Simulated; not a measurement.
# The cost of calculations on CH2F2

CH2F2 has 5 atoms, and is taken here as neutral and with spin multiplicity 1. A run at the r²SCAN-D4/def2-SVP level (52 basis functions) needed 0.34 s, on 2 threads of an AMD EPYC 9R45 (Zen 5). Every run below took under ten seconds.

Neighbour distances: C–F 1.28 Å, C–H 1.08 Å. No bond of normal length joins CH2F and F, which come within 2.02 Å. Single points, computed with an electronic-structure code. Each one ran with 2 threads of an AMD EPYC 9R45 (Zen 5).
- r²SCAN-D4 (def2-SVP, 52 functions; no search from other starts): 0.34 s; energy −238.48975 hartree
- HF (STO-3G, 17 functions): 0.06 s; energy −234.25698 hartree

No cost ratio is given, since the runs differ in settings.

The r²SCAN-D4/def2-SVP run was launched with `dft run input.yaml --threads 2 --pin off --max-ram 4350MiB --events-out events.jsonl --progress --plain --runs-dir runs`.

Each time is the wall time of a single run on a shared host, where other jobs can slow it. The program was a development build of December 2026, and later builds may differ in speed. Unless noted, its times include a search for a lower state from other starts. Results belong to these settings; their convergence is not shown here.
